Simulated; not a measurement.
# AlGe2H5: results and run times by method

AlGe2H5 has 8 atoms, and is taken here as neutral and with spin multiplicity 1. A run at the CCSD(T)/def2-TZVP level (163 basis functions) finished in 17 s, on 2 threads of an Intel Xeon 6975P-C (Granite Rapids). Every run below took under a minute.

Neighbour distances: Ge–Ge 2.54 Å, Al–Ge 2.38 to 2.64 Å, Ge–H 1.54 to 1.74 Å, Al–H 1.59 to 1.86 Å. Single points, run with an electronic-structure code. Each one ran with 2 threads of an Intel Xeon 6975P-C (Granite Rapids).
- PBE0 (def2-TZVPD, 196 functions; also forces): 4.8 s; energy −4398.78013 hartree, HOMO–LUMO gap 4.70 eV, dipole 0.91 D
- CCSD(T) (def2-TZVP, 163 functions; 23 frozen orbitals): 17 s; energy −4396.16012 hartree, correlation energy −0.64087 hartree

No cost ratio is given, since the runs differ in settings.

The CCSD(T)/def2-TZVP run was launched with `dft run input.yaml --threads 2 --pin off --max-ram 4350MiB --events-out events.jsonl --progress --plain --runs-dir runs`.

Times are wall-clock times, each measured once on a shared host, where other jobs can slow it. The program was a development build of December 2026, and later builds may differ in speed. Unless noted, its times include a search for a lower state from other starts. The results hold for the settings shown, and need not be converged.
